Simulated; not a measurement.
# What PBE and MP2 cost for RuP10

RuP10 has 11 atoms, and is taken here as neutral and with spin multiplicity 3, which need not be its ground state. A run at the MP2/def2-SVP level (211 basis functions) took 26 s, on 4 threads of an Intel Xeon Platinum 8175M (Skylake), building on an earlier run.

Neighbour distances: Ru–P 2.42 to 3.09 Å, P–P 2.13 to 2.17 Å. Single points, computed with an electronic-structure code. Settings: def2-SVP (211 functions); unrestricted; no search from other starts; core potential; started from an earlier run. Each one ran with 4 threads of an Intel Xeon Platinum 8175M (Skylake).

| Method | Energy (hartree) | Correlation energy (hartree) | Wall time | Notes |
| --- | --- | --- | --- | --- |
| PBE-D4 | −3506.14962 | – | 15 s |  |
| r²SCAN-D4 | −3507.41931 | – | 35 s |  |
| HF | −3500.44886 | – | 23 s |  |
| PBE0-D4 | −3506.33694 | – | 32 s |  |
| r²SCAN0-D4 | −3507.28282 | – | 36 s |  |
| MP2 | −3502.15817 | −1.70931 | 26 s | 50 frozen orbitals |

No ratio to PBE-D4 is drawn for the higher levels, because of a start from an earlier run. ⟨S²⟩ of the unrestricted determinant reaches 2.38, against 2.00 for a pure spin state.

The MP2 run was launched with `dft run in.yaml --threads 4 --pin off --events-out ev --progress --plain --max-ram 6963MiB`.

Each time is the wall time of a single run on a shared host, where other jobs can slow it. The program was a development build of December 2026, and later builds may differ in speed. Results belong to these settings; their convergence is not shown here.
